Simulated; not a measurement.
# The cost of calculations on Ge2SiH6

Ge2SiH6 (SMILES [GeH2]=[SiH][GeH3]) has 9 atoms, and is taken here as neutral and with spin multiplicity 1. A run at the r²SCAN-D4/def2-SVP level (112 basis functions) took 1.2 s, on 2 threads of an Intel Xeon 6975P-C (Granite Rapids).

Neighbour distances: Ge–Si 2.36 to 2.37 Å, Ge–H 1.50 to 1.62 Å, Si–H 1.49 Å. Single points, computed with an electronic-structure code. Hardware for each run: 2 threads of an Intel Xeon 6975P-C (Granite Rapids).

| Method | Basis | Energy (hartree) | HOMO–LUMO gap (eV) | Wall time | Notes |
| --- | --- | --- | --- | --- | --- |
| r²SCAN-D4 | def2-SVP (112 functions) | −4446.36967 | 2.10 | 1.2 s | no search from other starts |
| HF | STO-3G (51 functions) | −4392.50298 | – | 0.22 s |  |

No ratio is drawn from the two times, since the runs differ in settings.

The r²SCAN-D4/def2-SVP run was launched with `dft run input.yaml --threads 2 --pin off --max-ram 4350MiB --events-out events.jsonl --progress --plain --runs-dir runs`.

Times are wall-clock times, each measured once on a shared host, where other jobs can slow it. The program was a development build of December 2026, and later builds may differ in speed. Unless noted, its times include a search for a lower state from other starts. Results belong to these settings; their convergence is not shown here.
